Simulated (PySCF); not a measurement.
# Timings for C8H3ClN2: mPW1PW91 and PBE0

C8H3ClN2 (SMILES N#Cc1cccc(C#N)c1Cl) has 14 atoms, and is taken here as neutral and with spin multiplicity 1. A run at the PBE0/def2-SVP level (173 basis functions) needed 17 s in PySCF, on 1 thread of an Arm Neoverse V2. Every run below took under a minute.

Neighbour distances: C–Cl 1.71 Å, C–N 1.15 Å, C–C 1.39 to 1.42 Å, C–H 1.08 Å. NMR calculation, computed with PySCF 2.14.0 (with in-house routines). Settings: cc-pVDZ (173 functions); density fitting. mPW1PW91 took 35 s on 1 thread of an Arm Neoverse V2. Result: mean C shielding 72.0 ppm, mean H shielding 24.06 ppm, HOMO–LUMO gap 5.75 eV.

The geometry is the same as above. Single point, computed with PySCF 2.14.0 (with in-house routines). Settings: def2-SVP (173 functions); density fitting. PBE0 took 17 s on 1 thread of an Arm Neoverse V2. Result: energy −875.23447 hartree, HOMO–LUMO gap 5.73 eV, dipole 4.74 D.

Times are wall-clock times, each measured once on a shared host, where other jobs can slow it. Results belong to these settings; their convergence is not shown here.
